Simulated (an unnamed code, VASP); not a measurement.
# How long does r²SCAN take for NbAuSb2?

The system is a crystal of composition NbAuSb2. A relaxation of cell and atoms at the r²SCAN+rVV10 level (4 atoms, 6×6×6 k mesh) finished in 15 min in VASP, with 1 MPI rank on an Intel Xeon.

Starting cell: 4 atoms, space group P4/mmm, edges of 4.726, 4.726 and 3.576 Å, angles of 90°, 19.96 Å³ per atom. Relaxation of cell and atoms, run with VASP 6.6.1. Settings: plane waves to 550 eV with PAW (Au, Nb_sv, Sb); a 6×6×6 k mesh; no spin polarisation. r²SCAN+rVV10 took 15 min with 1 MPI rank on an Intel Xeon. Result: relaxed volume 20.30 Å³/atom, no gap.

The time of r²SCAN+rVV10 includes a first relaxation with PBE, which took 3.4 min.

Starting cell: 4 atoms, space group P4/mmm, edges of 4.791, 4.791 and 4.689 Å, angles of 90°, 26.90 Å³ per atom. Relaxation of cell and atoms, computed with the unnamed code. Settings: plane waves to 420 eV with PAW; a 4×4×4 k mesh; no spin polarisation. PBEsol result: relaxed volume 19.96 Å³/atom, no gap.

Each step of the r²SCAN+rVV10 run was launched with `mpirun -np 1 vasp_std > vasp.out`.

Times are wall-clock times, each measured once on a shared host, where other jobs can slow it. The unnamed code was a development build of December 2026. Results belong to these settings; their convergence is not shown here.
